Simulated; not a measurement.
# How long does full CI take for CH5O?

CH5O (SMILES C[OH2+]) has 7 atoms, and is taken here with a charge of +1 and with spin multiplicity 3, which need not be its ground state. A run at the full CI/STO-3G level (15 basis functions) finished in 18 s, on 1 thread of an Arm Neoverse V1. Every run below took under a minute.

Neighbour distances: C–O 1.50 Å, O–H 0.97 Å, C–H 1.09 Å. Single points, run with an electronic-structure code. Settings: STO-3G (15 functions); unrestricted. Each one ran with 1 thread of an Arm Neoverse V1.

| Method | Energy (hartree) | Correlation energy (hartree) | Wall time | Notes |
| --- | --- | --- | --- | --- |
| BLYP | −114.12405 | – | 1.8 s |  |
| PBE | −114.04354 | – | 1.9 s |  |
| r²SCAN | −114.12367 | – | 4.2 s |  |
| HF | −113.50581 | – | 0.10 s |  |
| B3LYP | −114.16947 | – | 1.9 s |  |
| HSE06 | −114.04595 | – | 2.2 s |  |
| ωB97M-V | −114.13782 | – | 26 s |  |
| B2PLYP | −113.97528 | – | 2.1 s | 2 frozen orbitals |
| MP2 | −113.59617 | −0.09036 | 0.12 s | 2 frozen orbitals |
| RPA@PBE | −113.73601 | −0.25726 | 2.4 s | 2 frozen orbitals |
| CCSD(T) | −113.63815 | −0.13235 | 0.24 s | 2 frozen orbitals |
| CCSDT | −113.63880 | −0.13299 | 0.99 s | 2 frozen orbitals |
| CCSDT(Q) | −113.63899 | −0.13318 | 1.3 s | 2 frozen orbitals |
| CCSDTQ | −113.63900 | −0.13319 | 48 s | 2 frozen orbitals |
| full CI | −113.63900 | – | 18 s | 2 frozen orbitals |

No ratio to PBE is drawn for the higher levels, because of different settings or searches for a lower state. CCSDTQ lies 0.85 millihartree below CCSD(T).

The full CI run was launched with `dft run run.yaml --threads 1 --pin off --max-ram 2610MiB --events-out events.jsonl --progress --plain --runs-dir runs`.

Each time is the wall time of a single run on a host shared with other jobs, which makes it rough. The times of the program are those of a development build of December 2026. Unless noted, its times include a search for a lower state from other starts. Results belong to these settings; their convergence is not shown here.
